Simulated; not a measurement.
# The cost of calculations on Si72N95

The system is a supercell of composition Si72N95. A run at the HSE06 level (167 atoms, 1×1×1 shifted k mesh) took 2.1 min, on one NVIDIA GB200 GPU and 8 threads of an Arm Neoverse V2. Every run below took under five minutes.

Cell: 167 atoms, edges of 15.249, 15.249 and 8.731 Å, angles of 90°, 90° and 120°, 10.53 Å³ per atom. Single point with forces, populations and analysis of states, computed with an electronic-structure code. Settings: plane waves to 420 eV with PAW; a 1×1×1 shifted k mesh; spin-polarised; symmetry off. HSE06 took 2.1 min on one NVIDIA GB200 GPU and 8 threads of an Arm Neoverse V2. Result: gap 1.76 eV, largest force 0.384 eV/Å, net moment 1.00 μB.

Starting cell: 167 atoms, edges of 15.249, 15.249 and 8.731 Å, angles of 90°, 90° and 120°, 10.53 Å³ per atom. Its atoms' positions may differ from those above. Relaxation of the atoms, run with an electronic-structure code. Further output: populations. Settings: plane waves to 420 eV with PAW; a 1×1×1 shifted k mesh; spin-polarised; symmetry off. PBEsol took 19 s on one NVIDIA GB200 GPU and 8 threads of an Arm Neoverse V2. Result: gap 0.67 eV, net moment 1.00 μB.

The HSE06 run was launched with `dft run in.yaml --threads 8 --pin off --max-ram 118750MiB --runs-dir r --events-out ev --progress --plain --backend cuda --devices 0, --max-vram 170GiB`.

Times are wall-clock times, each measured once on a host shared with other jobs, which makes it rough. Other jobs may have used the GPU too. The times of the program are those of a development build of December 2026. With spin, its times can include a search for a lower state. Gaps lie between the cell's highest filled and lowest empty level on the k mesh. The 1×1×1 mesh is coarse, and a denser one would cost more. The results hold for the settings shown, and need not be converged.
